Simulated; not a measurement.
# CH6Al2 at 2 levels of theory: results, times and hardware

CH6Al2 (SMILES [AlH2][CH2][AlH2]) has 9 atoms, and is taken here as neutral and with spin multiplicity 3, which need not be its ground state. A run at the ωB97X/6-31++G** level (98 basis functions) finished in 44 s, on 2 threads of an Arm Neoverse V2. Every run below took under a minute.

Neighbour distances: Al–C 1.94 Å, Al–H 1.59 Å, C–H 1.10 Å. Single point, run with an electronic-structure code. Settings: 6-31G (47 functions); unrestricted; density fitting. r²SCAN-D3(BJ) took 6.5 s on 2 threads of an Arm Neoverse V2. Result: energy −526.23240 hartree.

Another geometry was used too. Neighbour distances: Al–C 1.99 to 2.27 Å, Al–H 1.33 to 1.84 Å, C–H 1.01 to 1.08 Å. The geometry need not be a minimum. Single point with forces, computed with an electronic-structure code. Settings: 6-31++G** (98 functions); restricted open-shell. ωB97X took 44 s on 2 threads of an Arm Neoverse V2. Result: energy −526.28373 hartree, dipole 3.19 D.

The ωB97X/6-31++G** run was launched with `dft run in.yaml --threads 2 --pin off --events-out ev --progress --plain --max-ram 4352MiB`.

Times are wall-clock times, each measured once on a shared host, where other jobs can slow it. The times of the program are those of a development build of December 2026. Unless noted, its times include a search for a lower state from other starts. Results belong to these settings; their convergence is not shown here.
